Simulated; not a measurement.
# The cost of calculations on GeSi2H2S

GeSi2H2S (SMILES [Si]1#[Ge][S][SiH2]1) has 6 atoms, and is taken here as neutral and with spin multiplicity 1. A run at the r²SCAN-D4/def2-SVP level (96 basis functions) finished in 7.2 s, on 1 thread of an Intel Xeon at 2.5 GHz (Skylake/Cascade Lake). Every run below took under ten seconds.

Neighbour distances include: Ge–S 2.23 Å, Ge–Si 2.49 Å, Si–S 2.24 Å, Si–Si 2.30 Å. Single points, run with an electronic-structure code. Each run used 1 thread of an Intel Xeon at 2.5 GHz (Skylake/Cascade Lake).

| Method | Basis | Energy (hartree) | Wall time | Notes |
| --- | --- | --- | --- | --- |
| r²SCAN-D4 | def2-SVP (96 functions) | −3054.72350 | 7.2 s | no search from other starts |
| HF | STO-3G (47 functions) | −3017.23033 | 2.5 s |  |

No ratio is drawn from the two times, since the runs differ in settings. A busy host probably lengthened the run of HF/STO-3G.

The r²SCAN-D4/def2-SVP run was launched with `dft run input.yaml --threads 1 --pin off --max-ram 2610MiB --events-out events.jsonl --progress --plain --runs-dir runs`.

Times are wall-clock times, each measured once on a host shared with other jobs, which makes it rough. The program was a development build of December 2026, and later builds may differ in speed. Unless noted, its times include a search for a lower state from other starts. The results hold for the settings shown, and need not be converged.
